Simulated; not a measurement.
# CH5FOSi: results and run times by method

CH5FOSi has 9 atoms, and is taken here with a charge of −1 and with spin multiplicity 2. A run at the CCSD(T)/def2-SVP level (85 basis functions) took 23 s, on 1 thread of an Intel Xeon Platinum 8259CL (Cascade Lake). Every run below took under a minute.

Neighbour distances include: Si–F 1.74 Å, Si–O 1.80 Å, Si–C 1.93 Å, Si–H 1.53 Å. Single points, run with an electronic-structure code. Settings: def2-SVP (85 functions); unrestricted. Each one ran with 1 thread of an Intel Xeon Platinum 8259CL (Cascade Lake).

| Method | Energy (hartree) | Correlation energy (hartree) | Wall time | Notes |
| --- | --- | --- | --- | --- |
| PBE | −505.07920 | – | 3.3 s |  |
| HF | −503.78299 | – | 1.6 s |  |
| B3LYP | −505.48614 | – | 4.2 s |  |
| ωB97M-V | −505.35914 | – | 14 s |  |
| MP2 | −504.40942 | −0.62642 | 1.9 s | 8 frozen orbitals |
| CCSD(T) | −504.45924 | −0.67625 | 23 s | 8 frozen orbitals |

No ratio to PBE is drawn for the higher levels, because of different settings or searches for a lower state. MP2 gives 93 % of the correlation energy of CCSD(T).

The CCSD(T) run was launched with `dft run molecule.yaml --threads 1 --pin off --max-ram 3480MiB --events-out events.jsonl --progress --plain --runs-dir runs`.

Each time is the wall time of a single run on a shared host, where other jobs can slow it. The times of the program are those of a development build of December 2026. Unless noted, its times include a search for a lower state from other starts. The results hold for the settings shown, and need not be converged.
